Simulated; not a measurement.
# CH5BO2 at 12 levels of theory: results, times and hardware

CH5BO2 has 9 atoms, and is taken here as neutral and with spin multiplicity 1. A run at the CCSD(T)/def2-TZVPP level (194 basis functions) took 48 s, on 2 threads of an Intel Xeon Platinum 8175M (Skylake).

Neighbour distances include: C–O 1.43 Å, B–O 1.23 to 1.82 Å, O–H 0.97 Å, C–H 1.09 Å. Single points, computed with an electronic-structure code. Each one ran with 2 threads of an Intel Xeon Platinum 8175M (Skylake).

| Method | Basis | Energy (hartree) | Correlation energy (hartree) | HOMO–LUMO gap (eV) | Wall time | Notes |
| --- | --- | --- | --- | --- | --- | --- |
| LDA | def2-TZVPP (194 functions) | −214.77583 | – | – | 1.2 s |  |
| PBE-D4 | def2-TZVPP (194 functions) | −216.27176 | – | – | 2.0 s |  |
| B97M-V | def2-TZVPP (194 functions) | −216.48776 | – | – | 7.5 s |  |
| r²SCAN-D4 | def2-TZVPP (194 functions) | −216.40839 | – | – | 3.0 s |  |
| HF | STO-3G (25 functions) | −212.37971 | – | – | 0.15 s |  |
| B3LYP-D4 | def2-TZVPP (194 functions) | −216.54599 | – | – | 2.7 s |  |
| PBE0-D4 | def2-TZVPP (194 functions) | −216.27888 | – | 8.24 | 2.7 s |  |
| ωB97M-V | def2-TZVPP (194 functions) | −216.44341 | – | – | 7.0 s |  |
| B2PLYP | def2-TZVPP (194 functions) | −216.36828 | – | – | 4.8 s | 4 frozen orbitals |
| MP2 | def2-QZVPP (378 functions) | −216.13019 | −0.81969 | – | 18 s | 4 frozen orbitals |
| RPA@PBE | def2-TZVPP (194 functions) | −216.47199 | −1.21773 | – | 4.7 s | 4 frozen orbitals |
| CCSD(T) | def2-TZVPP (194 functions) | −216.11485 | −0.81496 | – | 48 s | 4 frozen orbitals |

On like hardware and at like settings, B2PLYP/def2-TZVPP took about 2.4 times as long as PBE-D4/def2-TZVPP, RPA@PBE/def2-TZVPP about 2.3 times and CCSD(T)/def2-TZVPP about 24 times. No ratio to PBE-D4/def2-TZVPP is drawn for MP2/def2-QZVPP, since the runs differ in settings.

The CCSD(T)/def2-TZVPP run was launched with `dft run in.yaml --threads 2 --pin off --events-out ev --progress --plain --max-ram 4352MiB`.

Times are wall-clock times, each measured once on a host shared with other jobs, which makes it rough. The program was a development build of December 2026, and later builds may differ in speed. Unless noted, its times include a search for a lower state from other starts. Results belong to these settings; their convergence is not shown here.
